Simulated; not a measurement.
# How long does HSE06 take for ZnB32N32?

The system is a supercell of composition ZnB32N32 with a charge of +2 per cell. A run at the HSE06 level (65 atoms, 1×1×1 shifted k mesh) finished in 5.5 s, on one NVIDIA GB200 GPU and 8 threads of an Arm Neoverse V2.

Cell: 65 atoms, edges of 7.212 Å, angles of 90°, 5.77 Å³ per atom. Single point with forces, populations and analysis of states, run with an electronic-structure code. Settings: plane waves to 420 eV with PAW; a 1×1×1 shifted k mesh; no spin polarisation; symmetry off. HSE06 took 5.5 s on one NVIDIA GB200 GPU and 8 threads of an Arm Neoverse V2. Result: gap 7.02 eV, largest force 0.191 eV/Å.

Starting cell: 65 atoms, edges of 7.212 Å, angles of 90°, 5.77 Å³ per atom. Its atoms' positions may differ from those above. Relaxation of the atoms, computed with an electronic-structure code. Further output: populations. Settings: plane waves to 420 eV with PAW; a 1×1×1 shifted k mesh; no spin polarisation; symmetry off. PBEsol took 5.7 s on one NVIDIA GB200 GPU and 8 threads of an Arm Neoverse V2. Result: gap 5.41 eV.

The HSE06 run was launched with `dft run in.yaml --threads 8 --pin off --max-ram 118750MiB --runs-dir r --events-out ev --progress --plain --backend cuda --devices 0, --max-vram 170GiB`.

Times are wall-clock times, each measured once on a shared host, where other jobs can slow it. Other jobs may have used the GPU too. The times of the program are those of a development build of December 2026. Gaps lie between the cell's highest filled and lowest empty level on the k mesh. The 1×1×1 mesh is coarse, and a denser one would cost more. The results hold for the settings shown, and need not be converged.
